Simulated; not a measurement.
# YbFeS2 at 2 levels of theory: results, times and hardware

The system is a crystal of composition YbFeS2. A run at the r²SCAN level (4 atoms, 12×12×6 k mesh) needed 2.5 min, on 1 thread of an Intel Xeon 6975P-C (Granite Rapids).

Cell: 4 atoms, space group P-3m1, edges of 3.732, 3.732 and 6.158 Å, angles of 90°, 90° and 120°, 18.57 Å³ per atom. Single points with forces, stress and populations, computed with an electronic-structure code. Settings: a 12×12×6 k mesh; spin-polarised. Hardware for each run: 1 thread of an Intel Xeon 6975P-C (Granite Rapids).
- PBE (plane waves to 420 eV with PAW; also bands on a path, DOS, Bader charges and fields on a grid): 72 s; no gap, pressure 0.0 GPa, net moment 3.98 μB
- r²SCAN (plane waves to 500 eV with PAW): 2.5 min; no gap, pressure 0.5 GPa, net moment 4.00 μB

No cost ratio is given, since the runs differ in settings.

The r²SCAN run was launched with `dft run input.yaml --threads 1 --pin off --max-ram 2560MiB --backend cpu --events-out ev --progress --plain --runs-dir out`.

Each time is the wall time of a single run on a host shared with other jobs, which makes it rough. The times of the program are those of a development build of December 2026. With spin, its times can include a search for a lower state. Some runs may not have reached the lowest state. The results hold for the settings shown, and need not be converged.
